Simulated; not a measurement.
# SnSiH4O2: results and run times by method

SnSiH4O2 (SMILES O[SiH](O)[SnH]) has 8 atoms, and is taken here as neutral and with spin multiplicity 1. A run at the r²SCAN-D4/def2-SVP level (92 basis functions) needed 1.6 s, on 2 threads of an Arm Neoverse V2. Every run below took under ten seconds.

Neighbour distances include: Sn–Si 2.61 Å, Si–O 1.64 to 1.65 Å, Sn–H 1.80 Å, Si–H 1.49 Å. Single points, computed with an electronic-structure code. Each one ran with 2 threads of an Arm Neoverse V2.

| Method | Basis | Energy (hartree) | HOMO–LUMO gap (eV) | Wall time | Notes |
| --- | --- | --- | --- | --- | --- |
| r²SCAN-D4 | def2-SVP (92 functions) | −656.45767 | 1.60 | 1.6 s | no search from other starts; core potential |
| HF | STO-3G (50 functions) | −6398.87798 | – | 0.38 s |  |

No ratio is drawn from the two times, since the runs differ in settings.

The r²SCAN-D4/def2-SVP run was launched with `dft run input.yaml --threads 2 --pin off --max-ram 5220MiB --events-out events.jsonl --progress --plain --runs-dir runs`.

Times are wall-clock times, each measured once on a shared host, where other jobs can slow it. The program was a development build of December 2026, and later builds may differ in speed. Unless noted, its times include a search for a lower state from other starts. Results belong to these settings; their convergence is not shown here.
